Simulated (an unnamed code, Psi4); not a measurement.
Si2H4O at 13 levels of theory: results, times and hardware

Si2H4O has 7 atoms, and is taken here with a charge of +1 and with spin multiplicity 2. A run at the CCSD(T)/def2-TZVPP level (171 basis functions) took 99 s in the unnamed code, on 2 threads of an Arm Neoverse V1.

Neighbour distances: Si–O 1.65 Å, Si–H 1.48 to 1.55 Å. Single points, computed with the unnamed code. Settings: unrestricted. Hardware for each run: 2 threads of an Arm Neoverse V1.

Method     Basis                       Energy (hartree)  Correlation energy (hartree)  Wall time  Notes
PBE-D4     def2-TZVPP (171 functions)  −655.97848        –                             5.5 s
r²SCAN-D4  def2-TZVPP (171 functions)  −656.26903        –                             12 s
B3LYP-D4   def2-TZVPP (171 functions)  −656.41457        –                             5.5 s
PBE0-D4    def2-TZVPP (171 functions)  −656.03181        –                             4.8 s
ωB97M-V    def2-TZVPP (171 functions)  −656.28957        –                             16 s
B2PLYP     def2-TZVPP (171 functions)  −656.07321        –                             11 s       11 frozen orbitals
MP2        def2-QZVPP (317 functions)  −655.34042        −0.46683                      24 s       11 frozen orbitals
CCSD(T)    def2-TZVPP (171 functions)  −655.33547        −0.48424                      99 s       11 frozen orbitals

No ratio to PBE-D4/def2-TZVPP is drawn for the higher levels, because of different settings or searches for a lower state.

Neighbour distances: Si–O 1.65 Å, Si–H 1.48 to 1.55 Å. Single points, run with Psi4 1.11. Settings: 6-311+G** (106 functions); unrestricted. Hardware for each run: 1 thread of an Intel Xeon 6975P-C (Granite Rapids).

Method      Energy (hartree)  Correlation energy (hartree)  Notes
PBE         −655.95122        –                             also forces
r²SCAN      −656.24220        –
ωB97X-V     −656.21151        –
DSD-PBEP86  −655.61973        –                             11 frozen orbitals; density fitting for correlation
MP3         −655.20298        −0.38254                      11 frozen orbitals

The CCSD(T)/def2-TZVPP run was launched with:
    dft run in.yaml --threads 2 --pin off --events-out ev --progress --plain --max-ram 4352MiB

Times are wall-clock times, each measured once on a shared host, where other jobs can slow it. The unnamed code was a development build of December 2026, and later builds may differ in speed. Unless noted, its times include a search for a lower state from other starts. The results hold for the settings shown, and need not be converged.
